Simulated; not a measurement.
# How long does PBE0-DH take for C2H6OS?

C2H6OS (SMILES CC(O)S) has 10 atoms, and is taken here as neutral and with spin multiplicity 3, which need not be its ground state. A run at the PBE0-DH/pcseg-2 level (208 basis functions) needed 32 s, on 2 threads of an Intel Xeon 6975P-C (Granite Rapids).

Neighbour distances include: C–S 1.80 Å, C–O 1.41 Å, C–C 1.51 Å, S–H 1.34 Å. Single point with forces, run with an electronic-structure code. Settings: pcseg-2 (208 functions); unrestricted. PBE0-DH (8 frozen orbitals) took 32 s on 2 threads of an Intel Xeon 6975P-C (Granite Rapids). Result: energy −552.78103 hartree.

Another geometry was used too. Neighbour distances: C–S 1.91 Å, C–O 1.11 Å, S–H 1.01 Å, C–H 0.83 to 1.26 Å. No bond of normal length joins CH3, CH2OS and H, which come within 1.37 Å. The geometry need not be a minimum. Single point with forces, computed with an electronic-structure code. Settings: cc-pVTZ (208 functions); unrestricted. ωB97X-V took 41 s on 2 threads of an Intel Xeon 6975P-C (Granite Rapids). Result: energy −552.61946 hartree, dipole 2.78 D.

The PBE0-DH/pcseg-2 run was launched with `dft run in.yaml --threads 2 --pin off --events-out ev --progress --plain --max-ram 4352MiB`.

Each time is the wall time of a single run on a host shared with other jobs, which makes it rough. The times of the program are those of a development build of December 2026. Unless noted, its times include a search for a lower state from other starts. Results belong to these settings; their convergence is not shown here.
